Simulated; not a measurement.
# The cost of calculations on C2H7In

C2H7In has 10 atoms, and is taken here as neutral and with spin multiplicity 1. A run at the CCSD(T)/def2-TZVPP level (210 basis functions) took 71 s, on 4 threads of an Arm Neoverse V2. Every run below took under five minutes.

Neighbour distances: In–C 1.98 to 2.12 Å, C–H 1.09 Å, H–H 0.75 Å. No bond of normal length joins C2H5In and H2, which come within 2.72 Å. The geometry need not be a minimum. Single points, computed with an electronic-structure code. Settings: core potential. Each one ran with 4 threads of an Arm Neoverse V2.

| Method | Basis | Energy (hartree) | Correlation energy (hartree) | HOMO–LUMO gap (eV) | Wall time | Notes |
| --- | --- | --- | --- | --- | --- | --- |
| LDA | def2-TZVPP (210 functions) | −269.36850 | – | – | 0.90 s |  |
| PBE-D4 | def2-TZVPP (210 functions) | −270.36846 | – | – | 1.4 s |  |
| B97M-V | def2-TZVPP (210 functions) | −270.48032 | – | – | 6.5 s |  |
| r²SCAN-D4 | def2-TZVPP (210 functions) | −270.49815 | – | – | 3.0 s |  |
| B3LYP-D4 | def2-TZVPP (210 functions) | −270.56894 | – | – | 1.6 s |  |
| PBE0-D4 | def2-TZVPP (210 functions) | −270.37600 | – | 4.18 | 1.8 s |  |
| ωB97M-V | def2-TZVPP (210 functions) | −270.35952 | – | – | 6.5 s |  |
| B2PLYP | def2-TZVPP (210 functions) | −270.18414 | – | – | 4.2 s | 6 frozen orbitals |
| MP2 | def2-QZVPP (406 functions) | −269.82137 | −0.89688 | – | 15 s | 6 frozen orbitals |
| RPA@PBE | def2-TZVPP (210 functions) | −269.96803 | −1.09056 | – | 4.8 s | 6 frozen orbitals |
| CCSD(T) | def2-TZVPP (210 functions) | −269.65375 | −0.73550 | – | 71 s | 6 frozen orbitals |

On like hardware and at like settings, B2PLYP/def2-TZVPP took about 2.9 times as long as PBE-D4/def2-TZVPP, RPA@PBE/def2-TZVPP about 3.3 times and CCSD(T)/def2-TZVPP about 49 times. No ratio to PBE-D4/def2-TZVPP is drawn for MP2/def2-QZVPP, since the runs differ in settings.

The CCSD(T)/def2-TZVPP run was launched with `dft run in.yaml --threads 4 --pin off --events-out ev --progress --plain --max-ram 9574MiB`.

Times are wall-clock times, each measured once on a host shared with other jobs, which makes it rough. The times of the program are those of a development build of December 2026. Unless noted, its times include a search for a lower state from other starts. Results belong to these settings; their convergence is not shown here.
